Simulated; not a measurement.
# The cost of calculations on EuCu2

The system is a crystal of composition EuCu2. A relaxation of cell and atoms at the r²SCAN level (6 atoms, 10×10×10 k mesh) took 11 min, on 4 threads of an Arm Neoverse V2.

Starting cell: 6 atoms, space group Imma, edges of 5.588 Å, angles of 134.1°, 100.4° and 97.1°, 19.22 Å³ per atom. Relaxations of cell and atoms, run with an electronic-structure code. Further output: populations. Settings: a 10×10×10 k mesh; spin-polarised.

| Method | Basis | Relaxed volume (Å³/atom) | Gap (eV) | Net moment (μB) | Wall time | Hardware |
| --- | --- | --- | --- | --- | --- | --- |
| PBE | PAW, 420 eV | 19.61 | none | 14.02 | 6.8 min | 4 threads, Arm Neoverse V1 |
| r²SCAN | PAW, 500 eV | 19.09 | none | 14.21 | 11 min | 4 threads, Arm Neoverse V2 |

No cost ratio is given, since the runs differ in hardware and settings.

The r²SCAN run was launched with `dft run input.yaml --threads 4 --pin off --max-ram 8192MiB --backend cpu --events-out ev --progress --plain --runs-dir out`.

Each time is the wall time of a single run on a host shared with other jobs, which makes it rough. The times of the program are those of a development build of December 2026. With spin, its times can include a search for a lower state. Some runs may not have reached the lowest state. The results hold for the settings shown, and need not be converged.
